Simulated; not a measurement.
# GeHSF at 4 levels of theory: results, times and hardware

GeHSF (SMILES [F][GeH]=[S]) has 4 atoms, and is taken here as neutral and with spin multiplicity 1. A run at the CCSD(T)/def2-TZVPP level (135 basis functions) needed 51 s, on 1 thread of an Intel Xeon at 2.5 GHz (Skylake/Cascade Lake). Every run below took under a minute.

Neighbour distances: Ge–S 2.04 Å, Ge–F 1.77 Å, Ge–H 1.54 Å. Single points, computed with an electronic-structure code. Hardware for each run: 1 thread of an Intel Xeon at 2.5 GHz (Skylake/Cascade Lake).

| Method | Basis | Energy (hartree) | Wall time | Notes |
| --- | --- | --- | --- | --- |
| r²SCAN-D4 | def2-SVP (69 functions) | −2575.13547 | 2.5 s | no search from other starts |
| HF | STO-3G (33 functions) | −2543.50931 | 0.73 s |  |

No cost ratio is given, since the runs differ in settings.

Neighbour distances at the start: Ge–S 2.04 Å, Ge–F 1.78 Å, Ge–H 1.54 Å. Geometry optimisation, computed with an electronic-structure code. Settings: def2-TZVP (122 functions). PBE0 took 22 s on 1 thread of an Intel Xeon Platinum 8488C (Sapphire Rapids). Result: energy −2575.24004 hartree, dipole 2.47 D.

Another geometry was used too. Neighbour distances: Ge–S 2.01 Å, Ge–F 1.73 Å, Ge–H 1.53 Å. Single point, run with an electronic-structure code. Settings: def2-TZVPP (135 functions). CCSD(T) (15 frozen orbitals) took 51 s on 1 thread of an Intel Xeon at 2.5 GHz (Skylake/Cascade Lake). Result: energy −2573.71768 hartree, correlation energy −0.70192 hartree.

The CCSD(T)/def2-TZVPP run was launched with `dft run input.yaml --threads 1 --pin off --max-ram 2610MiB --events-out events.jsonl --progress --plain --runs-dir runs`.

Times are wall-clock times, each measured once on a host shared with other jobs, which makes it rough. The program was a development build of December 2026, and later builds may differ in speed. Unless noted, its times include a search for a lower state from other starts. Results belong to these settings; their convergence is not shown here.
